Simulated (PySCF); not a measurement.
C2H5NO: results and run times by method

C2H5NO (SMILES O.[C-]#[N+]C) has 9 atoms, and is taken here as neutral and with spin multiplicity 1. An NMR calculation at the PBE0/pcSseg-2 level (214 basis functions) needed 22 s in PySCF, on 1 thread of an Arm Neoverse V2.

Neighbour distances: C–N 1.17 to 1.41 Å, O–H 0.96 to 0.97 Å, C–H 1.10 Å. No bond of normal length joins H2O and C2H3N, which come within 2.09 Å. TDDFT calculation with polarisability, run with PySCF 2.14.0 (with in-house routines). Settings: def2-SVPD (123 functions); density fitting. CAM-B3LYP (6 singlets and 2 triplets) took 12 s on 1 thread of an Arm Neoverse V2. Result: lowest singlet excitation 7.60 eV, HOMO–LUMO gap 10.44 eV.

The geometry is the same as above. NMR calculation with field gradients, computed with PySCF 2.14.0 (with in-house routines). Settings: pcSseg-2 (214 functions); density fitting. PBE0 took 22 s on 1 thread of an Arm Neoverse V2. Result: mean C shielding 83.5 ppm, mean H shielding 28.97 ppm, HOMO–LUMO gap 7.99 eV.

Each time is the wall time of a single run on a shared host, where other jobs can slow it. The results hold for the settings shown, and need not be converged.
